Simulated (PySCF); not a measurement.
# C8H10Si at 2 levels of theory: results, times and hardware

C8H10Si (SMILES C#C[SiH2]C#CC1CCC1) has 19 atoms, and is taken here as neutral and with spin multiplicity 1. An NMR calculation at the PBE0/pcSseg-1 level (210 basis functions) finished in 1.8 min in PySCF, on 1 thread of an Intel Xeon at 2.5 GHz.

Neighbour distances: Si–C 1.82 to 1.84 Å, C–C 1.22 to 1.55 Å, Si–H 1.49 Å, C–H 1.08 to 1.10 Å. NMR calculations, computed with PySCF 2.14.0 (with in-house routines). Settings: pcSseg-1 (210 functions); density fitting. Hardware for each run: 1 thread of an Intel Xeon at 2.5 GHz.

| Method | Mean C shielding (ppm) | Mean H shielding (ppm) | HOMO–LUMO gap (eV) | Wall time | Notes |
| --- | --- | --- | --- | --- | --- |
| PBE0 | 121.7 | 28.51 | 7.35 | 1.8 min | continuum solvent, acetone; also field gradients |
| ωB97X-D | 122.3 | 28.83 | 10.95 | 2.2 min |  |

No cost ratio is given, since the runs differ in settings.

Each time is the wall time of a single run on a shared host, where other jobs can slow it. Results belong to these settings; their convergence is not shown here.
